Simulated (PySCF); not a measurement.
# How long does M06-L take for C2H3CeN?

C2H3CeN has 7 atoms, and is taken here with a charge of +3 and with spin multiplicity 1. A run at the M06-L level (90 basis functions) took 5.4 s in PySCF, on 2 threads of an Arm Neoverse V2, building on an earlier run. Every run below took under ten seconds.

Neighbour distances include: Ce–N 2.25 Å, Ce–C 3.44 Å, C–N 1.19 Å, C–C 1.40 Å. Single points with forces, computed with PySCF 2.14.0. Settings: Ce lcecp-1-SVP with ECP47, N def2-SVP, C def2-SVP, H def2-SVP (90 functions); density fitting; one f electron in the core, outside the multiplicity; started from an earlier run. Hardware for each run: 2 threads of an Arm Neoverse V2.

| Method | Energy (hartree) | HOMO–LUMO gap (eV) | Wall time |
| --- | --- | --- | --- |
| M06-L | −163.69198 | 4.13 | 5.4 s |
| HF | −162.53458 | 12.12 | 1.5 s |

No ratio is drawn from the two times, because of a start from an earlier run.

The M06-L run was launched with `OMP_NUM_THREADS=2 python run.py`.

Each time is the wall time of a single run on a host shared with other jobs, which makes it rough. Results belong to these settings; their convergence is not shown here.
